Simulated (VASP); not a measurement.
# CmSb at 2 levels of theory: results, times and hardware

The system is a crystal of composition CmSb. A run at the r²SCAN level (4 atoms, 10×10×6 k mesh) finished in 80 min in VASP, with 1 MPI rank on an Intel Xeon.

Cell: 4 atoms, space group P6_3/mmc, edges of 4.432, 4.432 and 7.629 Å, angles of 90°, 90° and 120°, 32.45 Å³ per atom. Single points with forces and stress, computed with VASP 6.6.1. Settings: a 10×10×6 k mesh. Each run used 1 MPI rank on an Intel Xeon.
- PBE (plane waves to 500 eV with PAW (Cm, Sb); no spin polarisation): 5.4 min; no gap, pressure −4.8 GPa
- r²SCAN (plane waves to 800 eV with PAW (Cm, Sb); spin-polarised; also populations): 80 min; no gap, pressure −0.3 GPa, net moment 14.00 μB

No ratio is drawn from the two times, since the runs differ in settings. The time of r²SCAN includes a first step with PBE, which took 40 min.

Each step of the r²SCAN run was launched with `mpirun -np 1 vasp_std > vasp.out`.

Times are wall-clock times, each measured once on a shared host, where other jobs can slow it. Some runs may not have reached the lowest state. The results hold for the settings shown, and need not be converged.
